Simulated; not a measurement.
# How long does r²SCAN take for Pt6Ag?

The system is a slab of composition Pt6Ag. A relaxation of the atoms at the r²SCAN level (7 atoms, 18×18×1 k mesh) needed 2.9 min, on 4 threads of an Arm Neoverse N1. Every run below took under five minutes.

Starting cell: 7 atoms, edges of 2.775, 2.775 and 30.593 Å, angles of 90°, 90° and 60°. Relaxations of the atoms, computed with an electronic-structure code. Settings: an 18×18×1 k mesh; no spin polarisation.

| Method | Basis | Gap (eV) | Wall time | Hardware |
| --- | --- | --- | --- | --- |
| LDA | PAW, 420 eV | none | 47 s | 4 threads, Arm Neoverse V1 |
| PBEsol | PAW, 420 eV | none | 47 s | 4 threads, Arm Neoverse V1 |
| r²SCAN | PAW, 500 eV | none | 2.9 min | 4 threads, Arm Neoverse N1 |

No ratio to LDA is drawn for r²SCAN, since the runs differ in hardware and settings.

The r²SCAN run was launched with `dft run input.yaml --threads 4 --pin off --max-ram 8192MiB --backend cpu --events-out ev --progress --plain --runs-dir out`.

Times are wall-clock times, each measured once on a shared host, where other jobs can slow it. The program was a development build of December 2026, and later builds may differ in speed. Results belong to these settings; their convergence is not shown here.
